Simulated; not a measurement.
# Timings for Ge2Sb2Te5: PBEsol and r²SCAN

The system is a crystal of composition Ge2Sb2Te5. A relaxation of cell and atoms at the r²SCAN+rVV10 level (9 atoms, 6×6×6 k mesh) took 7.3 min, on 4 threads of an Arm Neoverse V2.

Starting cell: 9 atoms, space group R3m, edges of 17.648 Å, angles of 13.6°, 29.47 Å³ per atom. Relaxation of cell and atoms, computed with an electronic-structure code. Further output: fields on a grid. Settings: plane waves to 500 eV with PAW; a 6×6×6 k mesh; no spin polarisation. r²SCAN+rVV10 took 7.3 min on 4 threads of an Arm Neoverse V2. Result: relaxed volume 30.50 Å³/atom, gap 0.24 eV.

Starting cell: 9 atoms, space group R3m, edges of 18.459 Å, angles of 12.9°, 30.34 Å³ per atom. Relaxation of cell and atoms, run with an electronic-structure code. Settings: plane waves to 420 eV with PAW; a 6×6×6 k mesh; no spin polarisation. PBEsol took 1.8 min on 4 threads of an Arm Neoverse V2. Result: relaxed volume 29.47 Å³/atom, gap 0.21 eV.

The r²SCAN+rVV10 run was launched with `dft run input.yaml --threads 4 --pin off --max-ram 4608MiB --backend cpu --events-out ev --progress --plain --runs-dir out`.

Each time is the wall time of a single run on a host shared with other jobs, which makes it rough. The program was a development build of December 2026, and later builds may differ in speed. Gaps are read on the k mesh, which can miss the band edges. Results belong to these settings; their convergence is not shown here.
